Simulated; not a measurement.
# Timings for As3Se: PBE, CCSD(T) and more

As3Se has 4 atoms, and is taken here with a charge of +1 and with spin multiplicity 5, which need not be its ground state. A run at the CCSD(T)/def2-SVP level (128 basis functions) took 28 s, on 4 threads of an Arm Neoverse V1, building on an earlier run.

Neighbour distances: As–Se 2.29 Å, As–As 2.50 to 2.56 Å. Single points, run with an electronic-structure code. Settings: unrestricted; no search from other starts; started from an earlier run. Each one ran with 4 threads of an Arm Neoverse V1.

| Method | Basis | Energy (hartree) | Correlation energy (hartree) | Wall time | Notes |
| --- | --- | --- | --- | --- | --- |
| PBE-D4 | def2-TZVP (192 functions) | −9107.55346 | – | 4.0 s |  |
| r²SCAN-D4 | def2-TZVP (192 functions) | −9108.86058 | – | 11 s |  |
| HF | def2-TZVP (192 functions) | −9102.20571 | – | 11 s |  |
| BHLYP-D4 | def2-TZVP (192 functions) | −9108.84003 | – | 12 s |  |
| PBE0-D4 | def2-TZVP (192 functions) | −9107.80425 | – | 10 s |  |
| MP2 | def2-TZVP (192 functions) | −9103.14747 | −0.94176 | 13 s | 36 frozen orbitals |
| CCSD(T) | def2-SVP (128 functions) | −9101.94366 | −0.87919 | 28 s | 36 frozen orbitals |

No ratio to PBE-D4/def2-TZVP is drawn for the higher levels, because of different settings or a start from an earlier run. ⟨S²⟩ of the unrestricted determinant reaches 6.17, against 6.00 for a pure spin state.

The CCSD(T)/def2-SVP run was launched with `dft run in.yaml --threads 4 --pin off --events-out ev --progress --plain --max-ram 4787MiB`.

Each time is the wall time of a single run on a shared host, where other jobs can slow it. The program was a development build of December 2026, and later builds may differ in speed. Results belong to these settings; their convergence is not shown here.
